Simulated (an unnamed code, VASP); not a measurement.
# MnS at 9 levels of theory: results, times and hardware

The system is a crystal of composition MnS. A run at the B3LYP-D4 level (4 atoms, 5×5×3 k mesh) finished in 62 s in the unnamed code, on 2 threads of an Intel Xeon Platinum 8488C (Sapphire Rapids).

Cell: 4 atoms, space group P6_3mc, edges of 3.954, 3.954 and 6.343 Å, angles of 90°, 90° and 120°, 21.46 Å³ per atom. Single points with forces and stress, computed with the unnamed code. Settings: spin-polarised.

| Method | Basis | k mesh | Gap (eV) | Pressure (GPa) | Largest force (eV/Å) | Net moment (μB) | Wall time | Hardware | Notes |
| --- | --- | --- | --- | --- | --- | --- | --- | --- | --- |
| PBE | PAW, 420 eV | 8×8×4 | 0.83 | −0.5 | 0.165 | 0.00 | 12 s | 2 threads, Arm Neoverse V1 |  |
| PBEsol | PAW with unfrozen cores, 280 eV | 8×8×4 | none | −0.5 | 0.272 | 9.82 | 2.8 min | 4 threads, Intel Xeon at 2.5 GHz (Skylake/Cascade Lake) | also bands on a path and fields on a grid |
| r²SCAN+U | PAW, 500 eV | 6×6×3 | 2.67 | 3.6 | 0.146 | 0.00 | 13 s | 4 threads, Arm Neoverse V2 | U = 2 eV on Mn; also populations and fields on a grid |
| HF | PAW, 420 eV | 4×4×2 | 9.33 | 15.7 | 0.468 | 10.00 | 6.4 min | 2 threads, Intel Xeon Platinum 8259CL (Cascade Lake) | also bands on a path and fields on a grid |
| B3LYP-D4 | PAW, 420 eV | 5×5×3 | 3.22 | 0.5 | 0.035 | 0.00 | 62 s | 2 threads, Intel Xeon Platinum 8488C (Sapphire Rapids) |  |
| HSE06 | PAW, 420 eV | 6×6×4 | 2.00 | 4.9 | 0.338 | 10.00 | 2.8 min | 1 × NVIDIA H100 + 2 threads, AMD EPYC 7R13 (Zen 3) | also bands on a path |
| PBE0 | PAW, 420 eV | 5×5×3 | 2.69 | 4.8 | 0.337 | 10.00 | 10 min | 2 threads, Arm Neoverse V2 | also bands on a path and fields on a grid |

No ratio to PBE is drawn for the higher levels, since the runs differ in hardware and settings.

The cell is the same as above. Single points with forces, stress and populations, computed with VASP 6.6.1. Settings: spin-polarised.

| Method | Basis | k mesh | Gap (eV) | Pressure (GPa) | Largest force (eV/Å) | Net moment (μB) | Hardware | Notes |
| --- | --- | --- | --- | --- | --- | --- | --- | --- |
| PBE+U | PAW (Mn_pv, S), 520 eV | 6×6×3 | 1.44 | 7.2 | 0.359 | 10.00 | 1 MPI rank, Intel Xeon Platinum 8259CL (Cascade Lake) | U = 4 eV on Mn |
| r²SCAN+U | PAW (Mn_pv, S), 350 eV | 5×5×3 | 3.08 | 6.6 | 0.316 | 0.00 | 8 MPI ranks, Intel Xeon Platinum 8488C (Sapphire Rapids) | U = 5 eV on Mn; also bands on a path |
| r²SCAN0 | PAW (Mn_pv, S), 520 eV | 5×5×3 | 3.25 | 4.9 | 0.350 | 10.00 | 4 MPI ranks, AMD EPYC 7R13 (Zen 3) |  |

The B3LYP-D4 run was launched with `dft run input.yaml --threads 2 --pin off --max-ram 5632MiB --backend cpu --events-out ev --progress --plain --runs-dir out`.

Times are wall-clock times, each measured once on a host shared with other jobs, which makes it rough. Other jobs may have used the GPU too. The unnamed code was a development build of December 2026, and later builds may differ in speed. With spin, its times can include a search for a lower state. Gaps are read on the k mesh, which can miss the band edges. Some runs may not have reached the lowest state. Results belong to these settings; their convergence is not shown here.
